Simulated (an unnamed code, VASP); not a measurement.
# How long does HSE06 take for Si23O49?

The system is a supercell of composition Si23O49 with a charge of +2 per cell. A run at the HSE06 level (72 atoms, 1×1×1 shifted k mesh) finished in 61 s in the unnamed code, on one NVIDIA GB300 GPU and 8 threads of an Arm Neoverse V2.

Cell: 72 atoms, edges of 9.902, 9.902 and 10.886 Å, angles of 90°, 90° and 120°, 12.84 Å³ per atom. Single point with forces, populations and analysis of states, computed with the unnamed code. Settings: plane waves to 420 eV with PAW; a 1×1×1 shifted k mesh; spin-polarised; symmetry off. HSE06 took 61 s on one NVIDIA GB300 GPU and 8 threads of an Arm Neoverse V2. Result: gap 0.26 eV, largest force 1.979 eV/Å, net moment 2.00 μB.

At one k point in this cell, the results of HSE06 may be off. The forces show that the atoms are well away from equilibrium.

Cell: 72 atoms, edges of 9.902, 9.902 and 10.886 Å, angles of 90°, 90° and 120°, 12.84 Å³ per atom. Its atoms' positions may differ from those above. Single point with forces and stress, computed with VASP 6.6.1. Settings: plane waves to 520 eV with PAW (O, Si); a 1×1×1 shifted k mesh; no spin polarisation; symmetry off; PBEsol. Result: largest force 0.396 eV/Å.

The HSE06 run was launched with `dft run in.yaml --threads 8 --pin off --max-ram 118750MiB --runs-dir r --events-out ev --progress --plain --backend cuda --devices 0,`.

Each time is the wall time of a single run on a host shared with other jobs, which makes it rough. Other jobs may have used the GPU too. The unnamed code was a development build of December 2026, and later builds may differ in speed. With spin, its times can include a search for a lower state. Gaps lie between the cell's highest filled and lowest empty level on the k mesh. The 1×1×1 mesh is coarse, and a denser one would cost more. Some runs may not have reached the lowest state. Results belong to these settings; their convergence is not shown here.
